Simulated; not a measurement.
# C3H8Se: results and run times by method

C3H8Se (SMILES CCC[SeH]) has 12 atoms, and is taken here as neutral and with spin multiplicity 1. A run at the CCSD(T)/def2-TZVPP level (253 basis functions) needed 55 s, on 4 threads of an AMD EPYC 9R45 (Zen 5). Every run below took under a minute.

Neighbour distances: C–Se 1.96 Å, C–C 1.52 Å, Se–H 1.47 Å, C–H 1.09 Å. Single points, computed with an electronic-structure code. Each one ran with 4 threads of an AMD EPYC 9R45 (Zen 5).

| Method | Basis | Energy (hartree) | Correlation energy (hartree) | HOMO–LUMO gap (eV) | Dipole (D) | Wall time | Notes |
| --- | --- | --- | --- | --- | --- | --- | --- |
| BLYP-D4 | def2-TZVPP (253 functions) | −2520.70695 | – | 4.45 | – | 0.75 s |  |
| revPBE-D4 | def2-TZVPP (253 functions) | −2520.52107 | – | 4.56 | – | 0.75 s |  |
| B97M-V | def2-TZVPP (253 functions) | −2520.29639 | – | 5.07 | – | 2.9 s |  |
| r²SCAN-D4 | def2-TZVPP (253 functions) | −2520.64398 | – | 5.08 | 1.68 | 1.6 s | also forces |
| CAM-B3LYP-D4 | def2-TZVPP (253 functions) | −2520.78902 | – | 8.89 | – | 1.3 s |  |
| HSE06-D4 | def2-TZVPP (253 functions) | −2520.29945 | – | 5.81 | – | 1.2 s |  |
| PBE0-D4 | def2-TZVPP (253 functions) | −2520.30482 | – | 6.59 | – | 1.1 s |  |
| B2PLYP | def2-TZVPP (253 functions) | −2520.23370 | – | – | – | 2.0 s | 12 frozen orbitals |
| MP2 | def2-QZVPP (500 functions) | −2519.34768 | −1.14636 | – | – | 9.5 s | 12 frozen orbitals |
| RPA@PBE | def2-TZVPP (253 functions) | −2519.43295 | −1.33059 | – | – | 1.9 s | 12 frozen orbitals |
| CCSD(T) | def2-TZVPP (253 functions) | −2519.03376 | −0.88561 | – | – | 55 s | 12 frozen orbitals |

With matching settings and hardware, B2PLYP/def2-TZVPP took about 0.70 times as long as B97M-V/def2-TZVPP, RPA@PBE/def2-TZVPP about 0.67 times and CCSD(T)/def2-TZVPP about 19 times. A ratio under one can come from fewer iterations or a quieter host. No ratio to B97M-V/def2-TZVPP is drawn for MP2/def2-QZVPP, since the runs differ in settings.

The CCSD(T)/def2-TZVPP run was launched with `dft run in.yaml --threads 4 --pin off --events-out ev --progress --plain --max-ram 10444MiB`.

Times are wall-clock times, each measured once on a shared host, where other jobs can slow it. The times of the program are those of a development build of December 2026. Unless noted, its times include a search for a lower state from other starts. Results belong to these settings; their convergence is not shown here.
